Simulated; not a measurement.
Timings for ClF3: PBE, CCSD(T) and more

ClF3 has 4 atoms, and is taken here with a charge of +1 and with spin multiplicity 2. A run at the CCSD(T)/def2-QZVPP level (241 basis functions) took 23 s, on one NVIDIA H100 GPU and 2 threads of an AMD EPYC 7R13 (Zen 3). Every run below took under a minute.

Neighbour distances: Cl–F 1.59 to 1.69 Å. Single points, run with an electronic-structure code. Settings: unrestricted.

Method     Basis                       Energy (hartree)  Correlation energy (hartree)  Wall time  Hardware                                            Notes
PBE-D4     def2-TZVPP (135 functions)  −758.79010        –                             9.6 s      2 threads, AMD EPYC 7R13 (Zen 3)
r²SCAN-D4  def2-TZVPP (135 functions)  −759.07320        –                             8.5 s      2 threads, AMD EPYC 7R13 (Zen 3)
B3LYP-D4   def2-TZVPP (135 functions)  −759.21782        –                             6.5 s      2 threads, AMD EPYC 7R13 (Zen 3)
PBE0-D4    def2-TZVPP (135 functions)  −758.76815        –                             8.0 s      2 threads, AMD EPYC 7R13 (Zen 3)
ωB97M-V    def2-TZVPP (135 functions)  −759.09754        –                             19 s       2 threads, AMD EPYC 7R13 (Zen 3)
B2PLYP     def2-TZVPP (135 functions)  −758.91489        –                             25 s       2 threads, AMD EPYC 7R13 (Zen 3)                    8 frozen orbitals
CCSD(T)    def2-TZVPP (135 functions)  −758.20940        −0.98236                      13 s       1 × NVIDIA H100 + 2 threads, AMD EPYC 7R13 (Zen 3)  8 frozen orbitals
CCSD(T)    def2-QZVPP (241 functions)  −758.32781        −1.07156                      23 s       1 × NVIDIA H100 + 2 threads, AMD EPYC 7R13 (Zen 3)  8 frozen orbitals

No ratio to PBE-D4/def2-TZVPP is drawn for the higher levels, because of different hardware or settings or searches for a lower state. ⟨S²⟩ of the unrestricted determinant reaches 0.99, against 0.75 for a pure spin state. A busy host probably lengthened several of these runs.

The CCSD(T)/def2-QZVPP run was launched with:
    dft run in.yaml --threads 2 --pin off --events-out ev --progress --plain --max-ram 32768MiB --backend cuda --devices 0, --max-vram 18GiB

Each time is the wall time of a single run on a host shared with other jobs, which makes it rough. Other jobs may have used the GPU too. The times of the program are those of a development build of December 2026. Unless noted, its times include a search for a lower state from other starts. Results belong to these settings; their convergence is not shown here.
